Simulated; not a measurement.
# Timings for InGaAs2: PBE, HSE06 and more

The system is a crystal of composition InGaAs2. A run at the HSE06 level (8 atoms, 4×4×2 k mesh) took 2.4 min, on 4 threads of an AMD EPYC 9R45 (Zen 5). Every run below took under five minutes.

Cell: 8 atoms, space group Cm, edges of 7.195, 7.195 and 7.229 Å, angles of 99.4°, 99.4° and 33.6°, 25.49 Å³ per atom. Single points with forces, stress and bands on a path, run with an electronic-structure code. Settings: no spin polarisation. Hardware for each run: 4 threads of an AMD EPYC 9R45 (Zen 5).
- PBE (plane waves to 420 eV with PAW; 6×6×4 mesh): 11 s; no gap, pressure 2.4 GPa, largest force 0.031 eV/Å
- r²SCAN (plane waves to 500 eV with PAW; 6×6×4 mesh): 15 s; gap 0.35 eV, pressure 0.0 GPa, largest force 0.001 eV/Å
- HSE06 (plane waves to 420 eV with PAW; 4×4×2 mesh; also fields on a grid): 2.4 min; gap 0.71 eV, pressure 0.2 GPa, largest force 0.074 eV/Å

No ratio to PBE is drawn for r²SCAN or HSE06, since the runs differ in settings.

Starting cell: 8 atoms, space group Cm, edges of 4.140, 7.171 and 7.171 Å, angles of 99.6°, 90° and 106.8°, 25.10 Å³ per atom. Relaxations of cell and atoms, computed with an electronic-structure code. Settings: a 6×6×4 k mesh; no spin polarisation.
- PBE (plane waves to 420 eV with PAW (an earlier set)): 92 s on 4 threads of an Intel Xeon Platinum 8259CL (Cascade Lake); relaxed volume 26.64 Å³/atom, no gap
- r²SCAN (plane waves to 500 eV with PAW (an earlier set)): 2.7 min on 4 threads of an AMD EPYC 7R43 (Zen 3); relaxed volume 25.57 Å³/atom, gap 0.34 eV

No cost ratio is given, since the runs differ in hardware and settings.

The HSE06 run was launched with `dft run input.yaml --threads 4 --pin off --max-ram 6451MiB --backend cpu --events-out ev --progress --plain --runs-dir out`.

Times are wall-clock times, each measured once on a shared host, where other jobs can slow it. The times of the program are those of a development build of December 2026. Gaps are read on the k mesh, which can miss the band edges. Results belong to these settings; their convergence is not shown here.
